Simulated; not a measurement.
# The cost of calculations on CH3FSi2

CH3FSi2 (SMILES F[Si]#C[SiH3]) has 7 atoms, and is taken here as neutral and with spin multiplicity 1. A run at the CCSD(T)/def2-TZVPP level (188 basis functions) needed 16 s, on 2 threads of an AMD EPYC 9R45 (Zen 5). Every run below took under a minute.

Neighbour distances: Si–F 1.59 Å, Si–C 1.66 to 1.83 Å, Si–H 1.49 Å. Single points, run with an electronic-structure code. Settings: def2-TZVPP (188 functions). Each run used 2 threads of an AMD EPYC 9R45 (Zen 5).
- PBE-D4: 1.5 s; energy −718.28632 hartree
- r²SCAN-D4: 1.4 s; energy −718.60726 hartree
- B3LYP-D4: 1.0 s; energy −718.77766 hartree
- PBE0-D4: 0.95 s; energy −718.33302 hartree, HOMO–LUMO gap 3.13 eV
- ωB97M-V: 2.9 s; energy −718.63613 hartree
- CCSD(T) (12 frozen orbitals): 16 s; energy −717.60140 hartree, correlation energy −0.70558 hartree

At the same numerical settings on the same kind of machine, r²SCAN-D4 took about as long as PBE-D4, ωB97M-V about 1.9 times as long and CCSD(T) about 11 times as long. No ratio to PBE-D4 is drawn for PBE0-D4, because of a very short run.

The CCSD(T) run was launched with `dft run in.yaml --threads 2 --pin off --events-out ev --progress --plain --max-ram 4352MiB`.

Each time is the wall time of a single run on a host shared with other jobs, which makes it rough. The times of the program are those of a development build of December 2026. Unless noted, its times include a search for a lower state from other starts. Results belong to these settings; their convergence is not shown here.
